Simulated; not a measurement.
Timings for GeSi2H6: HF and r²SCAN

GeSi2H6 (SMILES [SiH2][GeH2][SiH2+]) has 9 atoms, and is taken here with a charge of +1 and with spin multiplicity 2. A run at the r²SCAN-D4/def2-SVP level (98 basis functions) finished in 3.6 s, on 2 threads of an Arm Neoverse V2. Every run below took under ten seconds.

Neighbour distances: Ge–Si 2.37 Å, Ge–H 1.51 Å, Si–H 1.46 Å. Single points, run with an electronic-structure code. Settings: unrestricted. Each run used 2 threads of an Arm Neoverse V2.

Method     Basis                    Energy (hartree)  Wall time  Notes
r²SCAN-D4  def2-SVP (98 functions)  −2658.72369       3.6 s      no search from other starts
HF         STO-3G (42 functions)    −2626.22104       0.91 s

No cost ratio is given, since the runs differ in settings.

The r²SCAN-D4/def2-SVP run was launched with:
    dft run input.yaml --threads 2 --pin off --max-ram 4350MiB --events-out events.jsonl --progress --plain --runs-dir runs

Times are wall-clock times, each measured once on a host shared with other jobs, which makes it rough. The program was a development build of December 2026, and later builds may differ in speed. Unless noted, its times include a search for a lower state from other starts. The results hold for the settings shown, and need not be converged.
